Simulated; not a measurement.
The cost of calculations on SiH4OF2

SiH4OF2 has 8 atoms, and is taken here as neutral and with spin multiplicity 1. A run at the CCSD(T)/def2-TZVPP level (191 basis functions) needed 49 s, on 4 threads of an Arm Neoverse V2.

Neighbour distances include: Si–F 1.58 Å, Si–O 1.62 Å, Si–H 1.46 Å, O–H 0.96 Å. No bond of normal length joins SiH2OF2 and H2, which come within 2.68 Å. The geometry need not be a minimum. Single points, run with an electronic-structure code. Each one ran with 4 threads of an Arm Neoverse V2.

Method     Basis                       Energy (hartree)  Correlation energy (hartree)  HOMO–LUMO gap (eV)  Wall time  Notes
LDA        def2-TZVPP (191 functions)  −564.10387        –                             –                   0.65 s
PBE-D4     def2-TZVPP (191 functions)  −566.68217        –                             –                   1.0 s
B97M-V     def2-TZVPP (191 functions)  −566.93877        –                             –                   5.5 s
r²SCAN-D4  def2-TZVPP (191 functions)  −566.96662        –                             –                   2.2 s
HF         STO-3G (28 functions)       −557.85325        –                             –                   0.10 s
B3LYP-D4   def2-TZVPP (191 functions)  −567.14479        –                             –                   1.6 s
PBE0-D4    def2-TZVPP (191 functions)  −566.71332        –                             10.89               1.5 s
ωB97M-V    def2-TZVPP (191 functions)  −567.01198        –                             –                   4.8 s
PBE-QIDH   def2-TZVPP (191 functions)  −566.60270        –                             –                   2.6 s      8 frozen orbitals
MP2        def2-QZVPP (361 functions)  −566.30721        −0.96847                      –                   11 s       8 frozen orbitals
RPA@PBE    def2-TZVPP (191 functions)  −566.63858        −1.37762                      –                   2.6 s      8 frozen orbitals
CCSD(T)    def2-TZVPP (191 functions)  −566.24611        −0.93126                      –                   49 s       8 frozen orbitals

On like hardware and at like settings, PBE-QIDH/def2-TZVPP took about 2.6 times as long as PBE-D4/def2-TZVPP, RPA@PBE/def2-TZVPP about 2.6 times and CCSD(T)/def2-TZVPP about 49 times. No ratio to PBE-D4/def2-TZVPP is drawn for MP2/def2-QZVPP, since the runs differ in settings.

The CCSD(T)/def2-TZVPP run was launched with:
    dft run in.yaml --threads 4 --pin off --events-out ev --progress --plain --max-ram 9574MiB

Times are wall-clock times, each measured once on a shared host, where other jobs can slow it. The program was a development build of December 2026, and later builds may differ in speed. Unless noted, its times include a search for a lower state from other starts. The results hold for the settings shown, and need not be converged.
